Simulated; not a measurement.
The cost of calculations on GaAl3

GaAl3 has 4 atoms, and is taken here as neutral and with spin multiplicity 3, which need not be its ground state. A run at the PBE0-D4/def2-TZVPD level (183 basis functions) took 54 s, on 2 threads of an Arm Neoverse V2. Every run below took under a minute.

Neighbour distances: Ga–Al 2.52 Å, Al–Al 2.55 Å. Single points, computed with an electronic-structure code. Settings: def2-TZVPD (183 functions); unrestricted; no search from other starts. Each run used 2 threads of an Arm Neoverse V2.

Method     Energy (hartree)  Wall time  Notes
PBE-D4     −2651.43667       16 s       started from an earlier run
r²SCAN-D4  −2652.01637       49 s       started from an earlier run
PBE0-D4    −2651.52025       54 s

No ratio to PBE-D4 is drawn for r²SCAN-D4 or PBE0-D4, because of different settings or a start from an earlier run.

The PBE0-D4 run was launched with:
    dft run in.yaml --threads 2 --pin off --events-out ev --progress --plain --max-ram 4352MiB

Times are wall-clock times, each measured once on a shared host, where other jobs can slow it. The program was a development build of December 2026, and later builds may differ in speed. Results belong to these settings; their convergence is not shown here.
